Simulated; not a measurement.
# CNSe2: results and run times by method

CNSe2 (SMILES N#C[Se][Se-]) has 4 atoms, and is taken here with a charge of −1 and with spin multiplicity 3, which need not be its ground state. A run at the PBE0/def2-TZVPD level (188 basis functions) needed 26 s, on 2 threads of an Intel Xeon at 2.5 GHz (Skylake/Cascade Lake). Every run below took under a minute.

Neighbour distances: Se–Se 2.34 Å, C–Se 1.85 Å, C–N 1.17 Å. Single point, run with an electronic-structure code. Settings: def2-TZVPD (188 functions); unrestricted. PBE0 took 26 s on 2 threads of an Intel Xeon at 2.5 GHz (Skylake/Cascade Lake). Result: energy −4895.33341 hartree.

Another geometry was used too. Neighbour distances: Se–Se 2.28 Å, C–Se 1.81 Å, C–N 1.15 Å. Single point, computed with an electronic-structure code. Settings: def2-SVPD (122 functions); unrestricted; no search from other starts. r²SCAN-D4 took 8.1 s on 2 threads of an Intel Xeon at 2.5 GHz (Skylake/Cascade Lake). Result: energy −4895.25417 hartree.

The highest filled level lies above zero in at least one run, where the extra charge is then held only by the finite basis.

The PBE0/def2-TZVPD run was launched with `dft run input.yaml --threads 2 --pin off --max-ram 4350MiB --events-out events.jsonl --progress --plain --runs-dir runs`.

Each time is the wall time of a single run on a host shared with other jobs, which makes it rough. The times of the program are those of a development build of December 2026. Unless noted, its times include a search for a lower state from other starts. Results belong to these settings; their convergence is not shown here.
